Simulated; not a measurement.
# Timings for Ga10P10H28: PBE and PBE0

Ga10P10H28 has 48 atoms, and is taken here with a charge of +1 and with spin multiplicity 2. A run at the PBE0-D4/def2-SVP level (640 basis functions) took 39 s, on one NVIDIA H100 GPU and 5 threads of an AMD EPYC 7R13 (Zen 3). Every run below took under a minute.

Neighbour distances: Ga–P 2.34 to 2.45 Å, Ga–H 1.57 to 1.59 Å, P–H 1.43 Å. Single points, computed with an electronic-structure code. Settings: def2-SVP (640 functions); unrestricted; no search from other starts; density fitting. Each run used one NVIDIA H100 GPU and 5 threads of an AMD EPYC 7R13 (Zen 3).
- PBE-D4 (started from an earlier run): 16 s; energy −22671.12852 hartree
- PBE0-D4: 39 s; energy −22671.86056 hartree

No ratio is drawn from the two times, since the runs differ in settings.

The PBE0-D4 run was launched with `dft run in.yaml --threads 5 --pin off --events-out ev --progress --plain --max-ram 66560MiB --backend cuda --devices 0, --max-vram 37GiB`.

Each time is the wall time of a single run on a shared host, where other jobs can slow it. Other jobs may have used the GPU too. The program was a development build of December 2026, and later builds may differ in speed. The results hold for the settings shown, and need not be converged.
